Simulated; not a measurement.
# Timings for GaSiNH2O: r²SCAN, CCSD(T) and more

GaSiNH2O has 6 atoms, and is taken here as neutral and with spin multiplicity 1. A run at the CCSD(T)/def2-TZVP level (159 basis functions) took 41 s, on 2 threads of an Arm Neoverse V2.

Neighbour distances: Ga–O 1.81 Å, Si–O 1.68 Å, Si–N 1.73 Å, N–H 1.02 Å. Single points, computed with an electronic-structure code. Each run used 2 threads of an Arm Neoverse V2.

| Method | Basis | Energy (hartree) | Correlation energy (hartree) | HOMO–LUMO gap (eV) | Dipole (D) | Wall time | Notes |
| --- | --- | --- | --- | --- | --- | --- | --- |
| PBE0 | def2-TZVPD (192 functions) | −2345.16667 | – | 5.03 | 1.65 | 6.3 s | also forces |
| CCSD(T) | def2-TZVP (159 functions) | −2343.61072 | −0.78671 | – | – | 41 s | 16 frozen orbitals |

No cost ratio is given, since the runs differ in settings.

Another geometry was used too. Neighbour distances: Ga–O 1.77 Å, Si–O 1.63 Å, Si–N 1.72 Å, N–H 1.01 Å. Single point, run with an electronic-structure code. Settings: def2-SVP (88 functions); no search from other starts. r²SCAN-D4 took 1.6 s on 2 threads of an Arm Neoverse V2. Result: energy −2345.06695 hartree, HOMO–LUMO gap 3.35 eV.

The CCSD(T)/def2-TZVP run was launched with `dft run input.yaml --threads 2 --pin off --max-ram 4350MiB --events-out events.jsonl --progress --plain --runs-dir runs`.

Each time is the wall time of a single run on a shared host, where other jobs can slow it. The program was a development build of December 2026, and later builds may differ in speed. Unless noted, its times include a search for a lower state from other starts. The results hold for the settings shown, and need not be converged.
